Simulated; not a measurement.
# Timings for Al48P48F: PBEsol and HSE06

The system is a supercell of composition Al48P48F with a charge of −1 per cell. A run at the HSE06 level (97 atoms, 1×1×1 shifted k mesh) finished in 49 s, on one NVIDIA GB300 GPU and 8 threads of an Arm Neoverse V2. Every run below took under a minute.

Cell: 97 atoms, edges of 11.585, 13.377 and 12.676 Å, angles of 90°, 20.25 Å³ per atom. Single point with forces, populations and analysis of states, run with an electronic-structure code. Settings: plane waves to 420 eV with PAW; a 1×1×1 shifted k mesh; no spin polarisation; symmetry off. HSE06 took 49 s on one NVIDIA GB300 GPU and 8 threads of an Arm Neoverse V2. Result: gap 2.95 eV, largest force 0.071 eV/Å.

Starting cell: 97 atoms, edges of 11.585, 13.377 and 12.676 Å, angles of 90°, 20.25 Å³ per atom. Its atoms' positions may differ from those above. Relaxation of the atoms, run with an electronic-structure code. Further output: populations. Settings: plane waves to 420 eV with PAW; a 1×1×1 shifted k mesh; no spin polarisation; symmetry off. PBEsol took 18 s on one NVIDIA GB300 GPU and 8 threads of an Arm Neoverse V2. Result: gap 2.08 eV.

The HSE06 run was launched with `dft run in.yaml --threads 8 --pin off --max-ram 118750MiB --runs-dir r --events-out ev --progress --plain --backend cuda --devices 0,`.

Times are wall-clock times, each measured once on a shared host, where other jobs can slow it. Other jobs may have used the GPU too. The times of the program are those of a development build of December 2026. Gaps lie between the cell's highest filled and lowest empty level on the k mesh. The results hold for the settings shown, and need not be converged.
